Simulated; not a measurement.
# The cost of calculations on B4P5

B4P5 has 9 atoms, and is taken here with a charge of −1 and with spin multiplicity 1. A run at the CCSD(T)/def2-SVPD level (200 basis functions) needed 77 s, on 4 threads of an Arm Neoverse V1, building on an earlier run. Every run below took under five minutes.

Neighbour distances: P–P 2.07 Å, B–P 1.74 to 1.97 Å, B–B 1.70 to 1.75 Å. Single points, computed with an electronic-structure code. Settings: no search from other starts; started from an earlier run. Each one ran with 4 threads of an Arm Neoverse V1.
- PBE-D4 (def2-TZVPD, 363 functions; also forces): 11 s; energy −1805.44504 hartree, HOMO–LUMO gap 0.99 eV
- r²SCAN-D4 (def2-TZVPD, 363 functions): 17 s; energy −1806.16218 hartree, HOMO–LUMO gap 1.10 eV
- HF (def2-TZVPD, 363 functions): 72 s; energy −1802.49666 hartree, HOMO–LUMO gap 6.54 eV
- PBE0-D4 (def2-TZVPD, 363 functions): 17 s; energy −1805.57847 hartree, HOMO–LUMO gap 2.31 eV
- RPA@PBE (def2-SVPD, 200 functions; 29 frozen orbitals): 8.0 s; energy −1803.29997 hartree, correlation energy −1.54877 hartree
- CCSD(T) (def2-SVPD, 200 functions; 29 frozen orbitals): 77 s; energy −1802.90976 hartree, correlation energy −1.08337 hartree

No ratio to PBE-D4/def2-TZVPD is drawn for the higher levels, since the runs differ in settings.

The CCSD(T)/def2-SVPD run was launched with `dft run in.yaml --threads 4 --pin off --events-out ev --progress --plain --max-ram 4787MiB`.

Each time is the wall time of a single run on a shared host, where other jobs can slow it. The program was a development build of December 2026, and later builds may differ in speed. The results hold for the settings shown, and need not be converged.
